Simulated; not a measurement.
# How long does HSE06 take for WSb2O6?

The system is a crystal of composition WSb2O6. A run at the HSE06 level (18 atoms, 4×4×2 k mesh) took 60 s, on one NVIDIA H100 GPU and 4 threads of an AMD EPYC 7R13 (Zen 3).

Cell: 18 atoms, space group P2_1, edges of 5.533, 4.922 and 9.236 Å, angles of 90°, 96.8° and 90°, 13.88 Å³ per atom. Single points with forces, stress and bands on a path, run with an electronic-structure code. Settings: no spin polarisation. Each one ran with one NVIDIA H100 GPU and 4 threads of an AMD EPYC 7R13 (Zen 3).

| Method | Basis | k mesh | Gap (eV) | Pressure (GPa) | Largest force (eV/Å) | Wall time | Notes |
| --- | --- | --- | --- | --- | --- | --- | --- |
| PBE | PAW, 420 eV | 6×6×4 | 1.74 | 6.9 | 0.571 | 4.1 s |  |
| r²SCAN | PAW, 500 eV | 6×6×4 | 1.93 | 1.3 | 0.061 | 4.5 s |  |
| HSE06 | PAW, 420 eV | 4×4×2 | 2.57 | −0.3 | 0.378 | 60 s |  |
| PBE0 | PAW, 420 eV | 4×4×2 | 3.28 | −0.3 | 0.385 | 2.2 min | also fields on a grid |

No ratio to PBE is drawn for r²SCAN, HSE06 or PBE0, since the runs differ in settings.

Starting cell: 18 atoms, space group P2_1, edges of 5.591, 5.005 and 9.229 Å, angles of 90°, 96.1° and 90°, 14.27 Å³ per atom. Relaxation of cell and atoms, run with an electronic-structure code. Settings: plane waves to 500 eV with PAW; a 4×6×4 k mesh; no spin polarisation. r²SCAN+rVV10 took 30 s on one NVIDIA H100 GPU and 4 threads of an AMD EPYC 7R13 (Zen 3). Result: relaxed volume 13.88 Å³/atom, gap 1.92 eV.

Each time is the wall time of a single run on a shared host, where other jobs can slow it. Other jobs may have used the GPU too. The times of the program are those of a development build of December 2026. Gaps are read on the k mesh, which can miss the band edges. Results belong to these settings; their convergence is not shown here.
